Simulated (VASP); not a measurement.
# What PBE and r²SCAN cost for In6GeO

The system is a crystal of composition In6GeO. A run at the r²SCAN level (8 atoms, 6×6×6 k mesh) took 41 min in VASP, with 1 MPI rank on an AMD EPYC (Zen 5).

Cell: 8 atoms, space group P-31m, edges of 5.810, 5.810 and 6.999 Å, angles of 90°, 90° and 120°, 25.57 Å³ per atom. Single points with forces and stress, run with VASP 6.6.1. Settings: a 6×6×6 k mesh; no spin polarisation.
- PBE (plane waves to 600 eV with PAW (Ge_d, In_d, O); also fields on a grid): 9.8 min with 1 MPI rank on an Intel Xeon; no gap, pressure 0.0 GPa, largest force 0.004 eV/Å
- r²SCAN (plane waves to 660 eV with PAW (Ge_d, In_d, O)): 41 min with 1 MPI rank on an AMD EPYC (Zen 5); no gap, pressure −1.9 GPa, largest force 0.094 eV/Å

No cost ratio is given, since the runs differ in hardware and settings. The time of r²SCAN includes a first step with PBE, which took 8.2 min.

Each step of the r²SCAN run was launched with `mpirun -np 1 vasp_std > vasp.out`.

Each time is the wall time of a single run on a host shared with other jobs, which makes it rough. The results hold for the settings shown, and need not be converged.
